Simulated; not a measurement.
# C2H6GeSSi: results and run times by method

C2H6GeSSi (SMILES C#[C][GeH]([SiH3])[SH]) has 11 atoms, and is taken here as neutral and with spin multiplicity 1. A run at the CCSD(T)/def2-SVP level (126 basis functions) took 17 s, on 2 threads of an Intel Xeon Platinum 8259CL (Cascade Lake).

Neighbour distances include: Ge–S 2.24 Å, Ge–Si 2.38 Å, Ge–C 1.90 Å, C–C 1.22 Å. Single points, computed with an electronic-structure code. Each run used 2 threads of an Intel Xeon Platinum 8259CL (Cascade Lake).

| Method | Basis | Energy (hartree) | Correlation energy (hartree) | Wall time | Notes |
| --- | --- | --- | --- | --- | --- |
| MP2 | def2-TZVPP (278 functions) | −2841.94000 | −0.86017 | 12 s | 21 frozen orbitals |
| CCSD(T) | def2-SVP (126 functions) | −2841.27152 | −0.78770 | 17 s | 21 frozen orbitals |

No ratio is drawn from the two times, since the runs differ in settings.

Another geometry was used too. Neighbour distances include: Ge–S 2.24 Å, Ge–Si 2.37 Å, Ge–C 1.91 Å, C–C 1.20 Å. Single point, run with an electronic-structure code. Settings: def2-SVP (126 functions); no search from other starts. r²SCAN-D4 took 3.0 s on 2 threads of an Intel Xeon Platinum 8259CL (Cascade Lake). Result: energy −2843.81649 hartree, HOMO–LUMO gap 4.92 eV.

The CCSD(T)/def2-SVP run was launched with `dft run input.yaml --threads 2 --pin off --max-ram 5220MiB --events-out events.jsonl --progress --plain --runs-dir runs`.

Each time is the wall time of a single run on a host shared with other jobs, which makes it rough. The times of the program are those of a development build of December 2026. Unless noted, its times include a search for a lower state from other starts. Results belong to these settings; their convergence is not shown here.
